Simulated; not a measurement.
# Timings for C7H16O3: LDA, CCSD(T) and more

C7H16O3 (SMILES CCOC(OCC)OCC) has 26 atoms, and is taken here as neutral and with spin multiplicity 1. A run at the CCSD(T)/def2-TZVPP level (534 basis functions) needed 79 s, on one NVIDIA H100 GPU and 4 threads of an AMD EPYC 7R13 (Zen 3). Every run below took under five minutes.

Neighbour distances: C–O 1.38 to 1.42 Å, C–C 1.51 Å, C–H 1.09 to 1.10 Å. Single points, run with an electronic-structure code. Each run used one NVIDIA H100 GPU and 4 threads of an AMD EPYC 7R13 (Zen 3).

| Method | Basis | Energy (hartree) | Correlation energy (hartree) | HOMO–LUMO gap (eV) | Dipole (D) | Wall time | Notes |
| --- | --- | --- | --- | --- | --- | --- | --- |
| LDA | def2-TZVPP (534 functions) | −498.02817 | – | 6.30 | – | 6.5 s |  |
| revPBE-D4 | def2-TZVPP (534 functions) | −502.13254 | – | 6.38 | – | 6.5 s |  |
| B97M-V | def2-TZVPP (534 functions) | −502.17721 | – | 6.99 | – | 9.0 s |  |
| r²SCAN-D4 | def2-TZVPP (534 functions) | −501.95986 | – | 7.39 | 1.34 | 8.0 s | also forces |
| HSE06-D4 | def2-TZVPP (534 functions) | −501.64542 | – | 7.96 | – | 6.5 s |  |
| PBE0-D4 | def2-TZVPP (534 functions) | −501.67401 | – | 8.73 | – | 7.0 s |  |
| r²SCAN0-D4 | def2-TZVPP (534 functions) | −501.90497 | – | 9.45 | – | 6.5 s |  |
| B2PLYP | def2-TZVPP (534 functions) | −501.82486 | – | – | – | 11 s | 10 frozen orbitals |
| MP2 | def2-QZVPP (1050 functions) | −501.24704 | −2.05578 | – | – | 14 s | 10 frozen orbitals |
| RPA@PBE | def2-TZVPP (534 functions) | −502.17559 | −3.11839 | – | – | 8.6 s | 10 frozen orbitals |
| CCSD(T) | def2-TZVPP (534 functions) | −501.24762 | −2.07947 | – | – | 79 s | 10 frozen orbitals |

No ratio to LDA/def2-TZVPP is drawn for the higher levels, because of different settings or a GPU on a shared host. A busy host probably lengthened the runs of LDA/def2-TZVPP and PBE0-D4/def2-TZVPP.

The CCSD(T)/def2-TZVPP run was launched with `dft run in.yaml --threads 4 --pin off --events-out ev --progress --plain --max-ram 66560MiB --backend cuda --devices 0, --max-vram 37GiB`.

Times are wall-clock times, each measured once on a host shared with other jobs, which makes it rough. Other jobs may have used the GPU too. The times of the program are those of a development build of December 2026. Unless noted, its times include a search for a lower state from other starts. Results belong to these settings; their convergence is not shown here.
